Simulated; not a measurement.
# Sn3H8O10: results and run times by method

Sn3H8O10 has 21 atoms, and is taken here with a charge of +1 and with spin multiplicity 2. A run at the PBE0-D4/def2-SVP level (258 basis functions) needed 31 s, on 4 threads of an Arm Neoverse V1. Every run below took under a minute.

Neighbour distances: Sn–O 2.01 to 2.43 Å, O–O 1.45 to 1.46 Å, Sn–H 1.70 Å, O–H 0.97 to 1.05 Å. Single points, computed with an electronic-structure code. Settings: def2-SVP (258 functions); unrestricted; no search from other starts; core potential. Hardware for each run: 4 threads of an Arm Neoverse V1.
- PBE-D4 (started from an earlier run): 19 s; energy −1398.31041 hartree
- PBE0-D4: 31 s; energy −1398.24924 hartree

No ratio is drawn from the two times, since the runs differ in settings.

The PBE0-D4 run was launched with `dft run in.yaml --threads 4 --pin off --events-out ev --progress --plain --max-ram 6963MiB`.

Each time is the wall time of a single run on a shared host, where other jobs can slow it. The program was a development build of December 2026, and later builds may differ in speed. Results belong to these settings; their convergence is not shown here.
